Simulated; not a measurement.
# The cost of calculations on InAlBBrF

InAlBBrF has 5 atoms, and is taken here with a charge of +1 and with spin multiplicity 3, which need not be its ground state. A run at the r²SCAN-D4/def2-SVP level (104 basis functions) needed 4.8 s, on 2 threads of an Arm Neoverse V1. Every run below took under ten seconds.

Neighbour distances: In–Br 3.04 Å, B–Br 1.96 Å, Al–B 1.99 Å, B–F 1.40 Å. Single points, run with an electronic-structure code. Settings: unrestricted. Each run used 2 threads of an Arm Neoverse V1.
- r²SCAN-D4 (def2-SVP, 104 functions; no search from other starts; core potential): 4.8 s; energy −3130.71107 hartree
- HF (STO-3G, 64 functions): 4.8 s; energy −8588.86739 hartree

No cost ratio is given, since the runs differ in settings.

The r²SCAN-D4/def2-SVP run was launched with `dft run input.yaml --threads 2 --pin off --max-ram 4350MiB --events-out events.jsonl --progress --plain --runs-dir runs`.

Each time is the wall time of a single run on a shared host, where other jobs can slow it. The times of the program are those of a development build of December 2026. Unless noted, its times include a search for a lower state from other starts. The results hold for the settings shown, and need not be converged.
